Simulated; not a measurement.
Timings for NaGeH: PBE, full CI and more

NaGeH has 3 atoms, and is taken here with a charge of +1 and with spin multiplicity 2. A run at the full CI/cc-pVDZ level (50 basis functions) finished in 13 s, on 1 thread of an Arm Neoverse V1. Every run below took under a minute.

Neighbour distances: Na–Ge 2.89 Å, Ge–H 1.61 Å. Single points, run with an electronic-structure code. Hardware for each run: 1 thread of an Arm Neoverse V1.

Method    Basis                    Energy (hartree)  Correlation energy (hartree)  Wall time  Notes
PBE       cc-pVDZ (50 functions)   −2239.16013       –                             3.9 s      unrestricted
revPBE    cc-pVDZ (50 functions)   −2239.39849       –                             4.0 s      unrestricted
r²SCAN    cc-pVDZ (50 functions)   −2239.55066       –                             13 s       unrestricted
HF        cc-pVDZ (50 functions)   −2237.54570       –                             1.6 s      unrestricted
B3LYP     cc-pVDZ (50 functions)   −2239.65763       –                             3.4 s      unrestricted
PBE0      cc-pVDZ (50 functions)   −2239.23067       –                             3.4 s      unrestricted
ωB97M-V   cc-pVDZ (50 functions)   −2239.46509       –                             18 s       unrestricted
B2PLYP    cc-pVDZ (50 functions)   −2239.06238       –                             4.4 s      19 frozen orbitals; unrestricted
MP2       def2-SVP (52 functions)  −2237.44830       −0.19435                      2.6 s      10 frozen orbitals; unrestricted; density fitting; also forces
RPA@PBE   cc-pVDZ (50 functions)   −2237.67180       −0.14502                      6.5 s      19 frozen orbitals; unrestricted
BCCD      cc-pVDZ (50 functions)   −2237.62829       −0.08259                      7.0 s      19 frozen orbitals; unrestricted
CCSD(T)   cc-pVDZ (50 functions)   −2237.62992       −0.08422                      7.0 s      19 frozen orbitals; unrestricted
CCSDT(Q)  cc-pVDZ (50 functions)   −2237.63044       −0.08473                      14 s       19 frozen orbitals; unrestricted
full CI   cc-pVDZ (50 functions)   −2237.63033       –                             13 s       19 frozen orbitals; restricted open-shell

No ratio to PBE/cc-pVDZ is drawn for the higher levels, because of different settings or searches for a lower state. CCSDT(Q)/cc-pVDZ lies 0.52 millihartree below CCSD(T)/cc-pVDZ.

The full CI/cc-pVDZ run was launched with:
    dft run in.yaml --threads 1 --pin off --events-out ev --progress --plain --max-ram 2393MiB

Times are wall-clock times, each measured once on a host shared with other jobs, which makes it rough. The program was a development build of December 2026, and later builds may differ in speed. Unless noted, its times include a search for a lower state from other starts. Results belong to these settings; their convergence is not shown here.
